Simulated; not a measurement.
# C4H7FSeSi: results and run times by method

C4H7FSeSi (SMILES FC1C=C[SiH2][Se]C1) has 14 atoms, and is taken here as neutral and with spin multiplicity 1. A run at the CCSD(T)/def2-SVP level (155 basis functions) took 47 s, on 4 threads of an Arm Neoverse V1.

Neighbour distances include: Si–Se 2.29 Å, C–Se 1.98 Å, Si–C 1.87 Å, C–F 1.40 Å. Single points, computed with an electronic-structure code. Each one ran with 4 threads of an Arm Neoverse V1.

| Method | Basis | Energy (hartree) | Correlation energy (hartree) | Wall time | Notes |
| --- | --- | --- | --- | --- | --- |
| MP2 | def2-TZVPP (343 functions) | −2945.16922 | −1.28893 | 14 s | 19 frozen orbitals |
| CCSD(T) | def2-SVP (155 functions) | −2944.32067 | −1.13827 | 47 s | 19 frozen orbitals |

No cost ratio is given, since the runs differ in settings.

Another geometry was used too. Neighbour distances include: Si–Se 2.30 Å, C–Se 1.98 Å, Si–C 1.88 Å, C–F 1.39 Å. Single point, computed with an electronic-structure code. Settings: def2-SVP (155 functions); no search from other starts. r²SCAN-D4 took 2.5 s on 4 threads of an Arm Neoverse V1. Result: energy −2946.78191 hartree.

The CCSD(T)/def2-SVP run was launched with `dft run input.yaml --threads 4 --pin off --max-ram 7830MiB --events-out events.jsonl --progress --plain --runs-dir runs`.

Times are wall-clock times, each measured once on a host shared with other jobs, which makes it rough. The program was a development build of December 2026, and later builds may differ in speed. Unless noted, its times include a search for a lower state from other starts. Results belong to these settings; their convergence is not shown here.
